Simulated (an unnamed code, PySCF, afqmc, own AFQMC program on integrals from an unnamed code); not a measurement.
# What PBE and CCSDT(Q) cost for BH3

BH3 has 4 atoms, and is taken here as neutral and with spin multiplicity 3, which need not be its ground state. A run at the CCSDT(Q)/cc-pVTZ level (72 basis functions) took 38 s in the unnamed code, on 1 thread of an Arm Neoverse V2.

Neighbour distances: B–H 1.19 to 1.28 Å. The geometry need not be a minimum. Single points, computed with the unnamed code.

| Method | Basis | Energy (hartree) | Correlation energy (hartree) | Wall time | Hardware | Notes |
| --- | --- | --- | --- | --- | --- | --- |
| PBE | cc-pVTZ (72 functions) | −26.42684 | – | 0.60 s | 1 thread, Arm Neoverse V2 | unrestricted |
| revPBE | cc-pVTZ (72 functions) | −26.47535 | – | 0.60 s | 1 thread, Arm Neoverse V2 | unrestricted |
| r²SCAN | cc-pVTZ (72 functions) | −26.46265 | – | 1.2 s | 1 thread, Arm Neoverse V2 | unrestricted |
| HF | cc-pVTZ (72 functions) | −26.27013 | – | 0.15 s | 1 thread, Arm Neoverse V2 | unrestricted |
| HSE06 | cc-pVTZ (72 functions) | −26.43438 | – | 0.72 s | 1 thread, Arm Neoverse V2 | unrestricted |
| PBE0 | cc-pVTZ (72 functions) | −26.43694 | – | 0.69 s | 1 thread, Arm Neoverse V2 | unrestricted |
| ωB97M-V | cc-pVTZ (72 functions) | −26.44214 | – | 2.4 s | 1 thread, Arm Neoverse V2 | unrestricted |
| B2PLYP | cc-pVTZ (72 functions) | −26.43902 | – | 0.75 s | 1 thread, Arm Neoverse V2 | 1 frozen orbital; unrestricted |
| MP2 | STO-3G (8 functions) | −25.89919 | −0.03103 | 0.06 s | 1 thread, Arm Neoverse V2 | 1 frozen orbital; unrestricted; also forces |
| RPA@PBE | cc-pVTZ (72 functions) | −26.49475 | −0.23182 | 0.75 s | 1 thread, Arm Neoverse V2 | 1 frozen orbital; unrestricted |
| FIC-NEVPT4(SD)(4,4) | STO-3G (8 functions) | −25.91468 | – | 0.30 s | 1 thread, Arm Neoverse V2 | frozen core; restricted open-shell |
| CCSD(T) | cc-pVTZ (72 functions) | −26.39713 | −0.12700 | 1.0 s | 1 thread, Arm Neoverse V2 | 1 frozen orbital; unrestricted |
| CCSD(T) | def2-QZVPPD (162 functions) | −26.40438 | −0.13197 | 3.6 s | 1 × NVIDIA H100 + 1 thread, AMD EPYC 7R13 (Zen 3) | 1 frozen orbital; unrestricted |
| CCSDT | 6-31G* (21 functions) | −26.34260 | −0.09313 | 0.78 s | 1 thread, Arm Neoverse V2 | no frozen orbitals; unrestricted; no search from other starts |
| CCSDT(Q) | cc-pVTZ (72 functions) | −26.39778 | −0.12765 | 38 s | 1 thread, Arm Neoverse V2 | 1 frozen orbital; unrestricted |
| CCSDTQ | 6-31G (15 functions) | −26.30232 | −0.06886 | 10 s | 1 × NVIDIA H100 + 1 thread, AMD EPYC 7R13 (Zen 3) | 1 frozen orbital; unrestricted |
| full CI | cc-pVDZ (29 functions) | −26.36986 | – | 23 s | 1 thread, Arm Neoverse V2 | 1 frozen orbital; restricted open-shell |

No ratio to PBE/cc-pVTZ is drawn for the higher levels, because of different hardware or settings or searches for a lower state. CCSDT(Q)/cc-pVTZ lies 0.65 millihartree below CCSD(T)/cc-pVTZ.

The geometry is the same as above. Single points, run with afqmc (an in-house AFQMC program). Settings: unrestricted; 6 correlated electrons; integrals made beforehand.

| Method | Basis | Energy (hartree) | Hardware | Notes |
| --- | --- | --- | --- | --- |
| AFQMC/HF | cc-pVDZ (29 functions) | −26.36928 | 1 thread, Intel Xeon 6975P-C (Granite Rapids) | phaseless, with the HF trial state; statistical error 0.86 millihartree |
| AFQMC/HF | aug-cc-pVDZ (50 functions) | −26.37531 | 1 × NVIDIA H100 + 2 threads, AMD EPYC 7R13 (Zen 3) | phaseless, with the HF trial state; statistical error 0.44 millihartree |

Another geometry was used too. Neighbour distances: B–H 1.22 Å. Single points, run with the unnamed code. Settings: aug-cc-pVTZ (115 functions); unrestricted. Hardware for each run: one NVIDIA H100 GPU and 2 threads of an AMD EPYC 7R13 (Zen 3).

| Method | Energy (hartree) | Dipole (D) | Wall time | Notes |
| --- | --- | --- | --- | --- |
| PBE | −26.37633 | – | 14 s |  |
| r²SCAN | −26.40838 | 0.75 | 18 s | also forces |
| BHLYP | −26.40128 | – | 11 s |  |
| B2PLYP | −26.38453 | – | 10 s | 1 frozen orbital |

No ratio to PBE is drawn for r²SCAN, BHLYP or B2PLYP, because of different settings or searches for a lower state.

Another geometry was used too. Neighbour distances: B–H 1.19 Å. Single points, computed with PySCF 2.14.0. Settings: 6-31G* (20 functions); unrestricted. Each run used 1 thread of an Arm Neoverse V1.

| Method | Energy (hartree) | Correlation energy (hartree) | Dipole (D) | Notes |
| --- | --- | --- | --- | --- |
| r²SCAN | −26.38815 | – | 0.79 |  |
| PBE0 | −26.36240 | – | 0.89 |  |
| B2PLYP | −26.35239 | – | – | 1 frozen orbital |
| MP2 | −26.25720 | −0.07304 | – | 1 frozen orbital |
| CISD | −26.27722 | −0.09307 | – | 1 frozen orbital |
| CCSD(T) | −26.28112 | −0.09697 | – | 1 frozen orbital |

MP2 gives 75 % of the correlation energy of CCSD(T).

The CCSDT(Q)/cc-pVTZ run was launched with `dft run in.yaml --threads 1 --pin off --events-out ev --progress --plain --max-ram 2393MiB`.

Each time is the wall time of a single run on a shared host, where other jobs can slow it. Other jobs may have used the GPU too. The times of the unnamed code are those of a development build of December 2026. Unless noted, its times include a search for a lower state from other starts. The results hold for the settings shown, and need not be converged.
